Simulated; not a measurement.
# Mg3Cr: results and run times by method

The system is a crystal of composition Mg3Cr. A run at the r²SCAN level (4 atoms, 14×14×14 k mesh) finished in 83 s, on 1 thread of an Arm Neoverse V1. Every run below took under five minutes.

Cell: 4 atoms, space group I4/mmm, edges of 5.342 Å, angles of 132°, 132° and 70.3°, 20.65 Å³ per atom. Single points with forces and stress, run with an electronic-structure code. Settings: a 14×14×14 k mesh; no spin polarisation. Each run used 1 thread of an Arm Neoverse V1.
- PBE (plane waves to 420 eV with PAW): 23 s; no gap, pressure −5.3 GPa
- r²SCAN (plane waves to 500 eV with PAW): 83 s; no gap, pressure −6.2 GPa

No ratio is drawn from the two times, since the runs differ in settings.

The r²SCAN run was launched with `dft run input.yaml --threads 1 --pin off --max-ram 2560MiB --backend cpu --events-out ev --progress --plain --runs-dir out`.

Times are wall-clock times, each measured once on a host shared with other jobs, which makes it rough. The program was a development build of December 2026, and later builds may differ in speed. Results belong to these settings; their convergence is not shown here.
